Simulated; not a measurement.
# ScIn2 at 3 levels of theory: results, times and hardware

The system is a crystal of composition ScIn2. A run at the r²SCAN level (6 atoms, 10×10×8 k mesh) finished in 6.1 min, on 1 thread of an Intel Xeon Platinum 8375C (Ice Lake). Every run below took under ten minutes.

Cell: 6 atoms, space group Cmmm, edges of 7.218, 7.218 and 4.503 Å, angles of 90°, 90° and 143.8°, 23.12 Å³ per atom. Single points with forces, stress, bands on a path, DOS, Bader charges, populations and fields on a grid, run with an electronic-structure code. Settings: a 10×10×8 k mesh; no spin polarisation. Each run used 1 thread of an Intel Xeon Platinum 8375C (Ice Lake).

| Method | Basis | Gap (eV) | Pressure (GPa) | Largest force (eV/Å) | Wall time |
| --- | --- | --- | --- | --- | --- |
| LDA | PAW, 420 eV | none | −5.8 | 0.095 | 3.2 min |
| PBE | PAW, 420 eV | none | 0.0 | 0.002 | 3.3 min |
| r²SCAN | PAW, 500 eV | none | −1.6 | 0.069 | 6.1 min |

No ratio to PBE is drawn for r²SCAN, since the runs differ in settings.

The r²SCAN run was launched with `dft run input.yaml --threads 1 --pin off --max-ram 2560MiB --backend cpu --events-out ev --progress --plain --runs-dir out`.

Times are wall-clock times, each measured once on a host shared with other jobs, which makes it rough. The times of the program are those of a development build of December 2026. The results hold for the settings shown, and need not be converged.
